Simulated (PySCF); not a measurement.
# How long does B3LYP take for C3H5NSSi?

C3H5NSSi (SMILES [H]N=CC1=C[SiH2]S1) has 11 atoms, and is taken here as neutral and with spin multiplicity 1. An NMR calculation at the B3LYP/pcSseg-2 level (300 basis functions) needed 44 s in PySCF, on 1 thread of an Arm Neoverse V1. Every run below took under five minutes.

Neighbour distances include: Si–S 2.19 Å, C–S 1.80 Å, Si–C 1.85 Å, C–N 1.27 Å. NMR calculations, run with PySCF 2.14.0 (with in-house routines). Settings: pcSseg-2 (300 functions); density fitting. Hardware for each run: 1 thread of an Arm Neoverse V1.
- LDA: 51 s; mean C shielding 15.2 ppm, mean H shielding 23.38 ppm, HOMO–LUMO gap 2.85 eV
- PBE: 66 s; mean C shielding 20.5 ppm, mean H shielding 23.98 ppm, HOMO–LUMO gap 2.91 eV
- B3LYP: 44 s; mean C shielding 18.1 ppm, mean H shielding 24.34 ppm, HOMO–LUMO gap 4.49 eV
- B97-2: 46 s; mean C shielding 26.3 ppm, mean H shielding 24.32 ppm, HOMO–LUMO gap 4.61 eV
- PBE0: 43 s; mean C shielding 23.7 ppm, mean H shielding 24.12 ppm, HOMO–LUMO gap 4.89 eV

On like hardware and at like settings, B3LYP took about 0.66 times as long as PBE. A ratio under one can come from fewer iterations or a quieter host. No ratio to PBE is drawn for B97-2 or PBE0, because of possibly different loads on the hosts.

Times are wall-clock times, each measured once on a host shared with other jobs, which makes it rough. The results hold for the settings shown, and need not be converged.
